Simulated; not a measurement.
# How long does PBE0-DH take for BGeNH6?

BGeNH6 (SMILES N[BH][GeH3]) has 9 atoms, and is taken here as neutral and with spin multiplicity 3, which need not be its ground state. A run at the PBE0-DH/def2-TZVPD level (182 basis functions) took 8.5 s, on 2 threads of an AMD EPYC 9R45 (Zen 5). Every run below took under ten seconds.

Neighbour distances include: B–Ge 2.01 Å, B–N 1.37 Å, Ge–H 1.50 to 1.51 Å, N–H 1.01 Å. Single point, computed with an electronic-structure code. Settings: def2-SVP (90 functions); unrestricted; no search from other starts. r²SCAN-D4 took 1.7 s on 2 threads of an Intel Xeon 6975P-C (Granite Rapids). Result: energy −2159.66092 hartree.

Another geometry was used too. Neighbour distances include: B–Ge 2.06 Å, B–N 1.38 Å, Ge–H 1.54 to 1.55 Å, N–H 1.01 Å. Single point with forces, run with an electronic-structure code. Settings: def2-TZVPD (182 functions); unrestricted; density fitting. PBE0-DH (11 frozen orbitals) took 8.5 s on 2 threads of an AMD EPYC 9R45 (Zen 5). Result: energy −2159.61800 hartree.

The PBE0-DH/def2-TZVPD run was launched with `dft run in.yaml --threads 2 --pin off --events-out ev --progress --plain --max-ram 4352MiB`.

Each time is the wall time of a single run on a shared host, where other jobs can slow it. The times of the program are those of a development build of December 2026. Unless noted, its times include a search for a lower state from other starts. The results hold for the settings shown, and need not be converged.
